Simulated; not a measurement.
# C5H5FN2S: results and run times by method

C5H5FN2S (SMILES FCC=Cc1ncns1) has 14 atoms, and is taken here as neutral and with spin multiplicity 1. A run at the r²SCAN-D4/def2-SVP level (155 basis functions) finished in 2.6 s, on 4 threads of an Arm Neoverse V1. Every run below took under ten seconds.

Neighbour distances include: N–S 1.63 Å, C–S 1.76 Å, C–F 1.37 Å, C–N 1.30 to 1.34 Å. Single points, run with an electronic-structure code. Each run used 4 threads of an Arm Neoverse V1.

| Method | Basis | Energy (hartree) | Wall time | Notes |
| --- | --- | --- | --- | --- |
| r²SCAN-D4 | def2-SVP (155 functions) | −800.37957 | 2.6 s | no search from other starts |
| HF | STO-3G (54 functions) | −788.56414 | 0.30 s |  |

No ratio is drawn from the two times, since the runs differ in settings.

The r²SCAN-D4/def2-SVP run was launched with `dft run input.yaml --threads 4 --pin off --max-ram 7830MiB --events-out events.jsonl --progress --plain --runs-dir runs`.

Each time is the wall time of a single run on a host shared with other jobs, which makes it rough. The times of the program are those of a development build of December 2026. Unless noted, its times include a search for a lower state from other starts. Results belong to these settings; their convergence is not shown here.
